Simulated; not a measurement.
# The cost of calculations on RbSrSiHO4

The system is a crystal of composition RbSrSiHO4. A run at the r²SCAN level (16 atoms, 4×3×4 k mesh) needed 88 s, on 1 thread of an Arm Neoverse V2. Every run below took under five minutes.

Cell: 16 atoms, space group P2_1, edges of 5.857, 7.914 and 5.905 Å, angles of 90°, 119.2° and 90°, 14.92 Å³ per atom. Single points with forces, stress, populations and field gradients, run with an electronic-structure code. Settings: a 4×3×4 k mesh; no spin polarisation. Each one ran with 1 thread of an Arm Neoverse V2.
- PBE (plane waves to 420 eV with PAW): 41 s; gap 4.03 eV, pressure −0.3 GPa, largest force 0.083 eV/Å
- r²SCAN (plane waves to 500 eV with PAW; also fields on a grid): 88 s; gap 4.55 eV, pressure −3.4 GPa, largest force 0.512 eV/Å

No ratio is drawn from the two times, since the runs differ in settings.

The r²SCAN run was launched with `dft run input.yaml --threads 1 --pin off --max-ram 2560MiB --backend cpu --events-out ev --progress --plain --runs-dir out`.

Each time is the wall time of a single run on a shared host, where other jobs can slow it. The times of the program are those of a development build of December 2026. Gaps are read on the k mesh, which can miss the band edges. The results hold for the settings shown, and need not be converged.
